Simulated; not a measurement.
# What LDA and CCSD(T) cost for CH6ClNSi2

CH6ClNSi2 (SMILES N=C(Cl)[SiH2][SiH3]) has 11 atoms, and is taken here as neutral and with spin multiplicity 1. A run at the CCSD(T)/def2-TZVPP level (272 basis functions) finished in 2.9 min, on 4 threads of an Arm Neoverse V1. Every run below took under five minutes.

Neighbour distances include: Si–Si 2.34 Å, C–Cl 1.76 Å, Si–C 1.90 Å, C–N 1.25 Å. Single points, computed with an electronic-structure code. Each run used 4 threads of an Arm Neoverse V1.

| Method | Basis | Energy (hartree) | Correlation energy (hartree) | HOMO–LUMO gap (eV) | Dipole (D) | Wall time | Notes |
| --- | --- | --- | --- | --- | --- | --- | --- |
| LDA | def2-TZVPP (272 functions) | −1131.05229 | – | 4.19 | – | 1.6 s |  |
| revPBE-D4 | def2-TZVPP (272 functions) | −1135.49725 | – | 4.32 | – | 2.5 s |  |
| B97M-V | def2-TZVPP (272 functions) | −1135.42211 | – | 4.91 | – | 12 s |  |
| r²SCAN-D4 | def2-TZVPP (272 functions) | −1135.56155 | – | 4.72 | 2.63 | 6.0 s | also forces |
| HSE06-D4 | def2-TZVPP (272 functions) | −1135.16986 | – | 5.86 | – | 4.5 s |  |
| PBE0-D4 | def2-TZVPP (272 functions) | −1135.19657 | – | 6.65 | – | 4.2 s |  |
| r²SCANh-D4 | def2-TZVPP (272 functions) | −1135.55057 | – | 5.60 | – | 6.5 s |  |
| B2PLYP | def2-TZVPP (272 functions) | −1135.24324 | – | – | – | 7.0 s | 17 frozen orbitals |
| MP2 | def2-QZVPP (504 functions) | −1134.11573 | −0.86164 | – | – | 27 s | 17 frozen orbitals |
| RPA@PBE | def2-TZVPP (272 functions) | −1134.53178 | −1.38451 | – | – | 6.0 s | 17 frozen orbitals |
| CCSD(T) | def2-TZVPP (272 functions) | −1134.11953 | −0.90032 | – | – | 2.9 min | 17 frozen orbitals |

With matching settings and hardware, B2PLYP/def2-TZVPP took about 4.4 times as long as LDA/def2-TZVPP, RPA@PBE/def2-TZVPP about 3.8 times and CCSD(T)/def2-TZVPP about 110 times. No ratio to LDA/def2-TZVPP is drawn for r²SCAN-D4/def2-TZVPP or MP2/def2-QZVPP, since the runs differ in settings.

The CCSD(T)/def2-TZVPP run was launched with `dft run in.yaml --threads 4 --pin off --events-out ev --progress --plain --max-ram 10444MiB`.

Each time is the wall time of a single run on a shared host, where other jobs can slow it. The times of the program are those of a development build of December 2026. Unless noted, its times include a search for a lower state from other starts. The results hold for the settings shown, and need not be converged.
